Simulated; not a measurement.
# How long does RPA@PBE take for C22?

C22 has 22 atoms, and is taken here with a charge of −1 and with spin multiplicity 2. A run at the RPA@PBE/def2-SVP level (308 basis functions) needed 25 s, on one NVIDIA H100 GPU and 2 threads of an AMD EPYC 7R13 (Zen 3), building on an earlier run. Every run below took under a minute.

Neighbour distances: C–C 1.27 to 1.50 Å. Single points, computed with an electronic-structure code. Settings: unrestricted; no search from other starts; started from an earlier run. Hardware for each run: one NVIDIA H100 GPU and 2 threads of an AMD EPYC 7R13 (Zen 3).

| Method | Basis | Energy (hartree) | Correlation energy (hartree) | Wall time | Notes |
| --- | --- | --- | --- | --- | --- |
| PBE-D4 | def2-SVP (308 functions) | −836.17127 | – | 24 s |  |
| r²SCAN-D4 | def2-TZVP (682 functions) | −837.55663 | – | 38 s | density fitting |
| PBE0-D4 | def2-SVP (308 functions) | −836.15335 | – | 29 s |  |
| MP2 | def2-SVP (308 functions) | −834.25725 | −2.43254 | 20 s | 22 frozen orbitals |
| RPA@PBE | def2-SVP (308 functions) | −835.65148 | −4.15403 | 25 s | 22 frozen orbitals |

No ratio to PBE-D4/def2-SVP is drawn for the higher levels, because of different settings or a start from an earlier run. ⟨S²⟩ of the unrestricted determinant reaches 5.90, against 0.75 for a pure spin state. A busy host probably lengthened these runs.

The RPA@PBE/def2-SVP run was launched with `dft run in.yaml --threads 2 --pin off --events-out ev --progress --plain --max-ram 32768MiB --backend cuda --devices 0, --max-vram 18GiB`.

Each time is the wall time of a single run on a shared host, where other jobs can slow it. Other jobs may have used the GPU too. The program was a development build of December 2026, and later builds may differ in speed. Results belong to these settings; their convergence is not shown here.
